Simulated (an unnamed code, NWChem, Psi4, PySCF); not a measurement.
The cost of calculations on HfN4H8

HfN4H8 (SMILES [NH2][Hf]([NH2])([NH2])[NH2]) has 13 atoms, and is taken here as neutral and with spin multiplicity 1.

Neighbour distances: Hf–N 2.05 Å, N–H 1.02 Å. Single points, computed with the unnamed code. Settings: def2-SVP (128 functions); core potential. Each run used 8 threads of an Arm Neoverse V1.

Method   Energy (hartree)  Correlation energy (hartree)  Wall time  Notes
PBE      −271.57245        –                             0.72 s
SVWN5    −269.88355        –                             0.46 s
r²SCAN   −271.71993        –                             1.6 s
HF       −269.91036        –                             0.28 s
B3LYP    −271.84492        –                             0.74 s
PBE0-D4  −271.55899        –                             0.78 s
ωB97M-V  −271.64203        –                             4.2 s
B2PLYP   −271.45825        –                             1.6 s      4 frozen orbitals
MP2      −270.83729        −0.92692                      0.54 s     4 frozen orbitals
RPA@PBE  −271.29045        −1.44205                      1.9 s      4 frozen orbitals
CCSD(T)  −270.90384        −0.99346                      11 s       4 frozen orbitals

At the same numerical settings on the same kind of machine, ωB97M-V took about 2.6 times as long as r²SCAN, B2PLYP about as long and RPA@PBE about 1.1 times. No ratio to r²SCAN is drawn for the other higher levels, because of different settings or a very short run. MP2 gives 93 % of the correlation energy of CCSD(T).

Another geometry was used too. Neighbour distances: Hf–N 2.05 Å, N–H 1.01 Å. Single points, computed with Psi4 1.11. Settings: def2-SVP (128 functions); core potential.

Method      Energy (hartree)  Correlation energy (hartree)  HOMO–LUMO gap (eV)  Notes
PBE         −271.57081        –                             4.79
r²SCAN      −271.71930        –                             5.48
HF          −269.91101        –                             12.61               also forces
PBE0        −271.55105        –                             6.90                also forces
DSD-PBEP86  −271.17345        –                             –                   4 frozen orbitals; density fitting for correlation
MP2         −270.83665        −0.92564                      –                   4 frozen orbitals
MP3         −270.85839        −0.94739                      –                   4 frozen orbitals
CCSD        −270.87360        −0.96260                      –                   4 frozen orbitals

MP2 gives 96 % of the correlation energy of CCSD.

Neighbour distances: Hf–N 2.05 Å, N–H 1.01 Å. Single points, run with PySCF 2.14.0. Settings: density fitting; core potential. Each one ran with 2 threads of an AMD EPYC 9R45 (Zen 5).

Method     Basis                       Energy (hartree)  Correlation energy (hartree)  HOMO–LUMO gap (eV)  Notes
PBE-D4     def2-TZVPP (292 functions)  −271.87039        –                             4.77
r²SCAN-D4  def2-TZVPP (292 functions)  −272.01580        –                             5.56
ωB97M-V    def2-TZVPP (292 functions)  −271.94115        –                             10.38
PBE-QIDH   def2-TZVPP (292 functions)  −271.73182        –                             –                   4 frozen orbitals
MP2        def2-TZVPP (292 functions)  −271.40449        −1.20004                      –                   4 frozen orbitals
CCSD(T)    def2-TZVP (212 functions)   −271.40743        −1.21458                      –                   4 frozen orbitals

Neighbour distances: Hf–N 2.05 Å, N–H 1.01 Å. Single points with forces, computed with NWChem 7.3.0. Settings: core potential. Each run used 1 thread of an Intel Xeon at 2.3 GHz.

Method  Basis                      Energy (hartree)  Correlation energy (hartree)  HOMO–LUMO gap (eV)  Notes
BLYP    def2-TZVP (212 functions)  −272.00684        –                             4.64
HF      def2-TZVP (212 functions)  −270.19291        –                             –
M06-2X  def2-TZVP (212 functions)  −271.91288        –                             8.63
MP2     def2-SVP (128 functions)   −270.83664        −0.92564                      –                   4 frozen orbitals

The CCSD(T)/def2-TZVP run was launched with:
    python input.py

Each time is the wall time of a single run on a shared host, where other jobs can slow it. The unnamed code was a development build of December 2026, and later builds may differ in speed. Unless noted, its times include a search for a lower state from other starts. The results hold for the settings shown, and need not be converged.
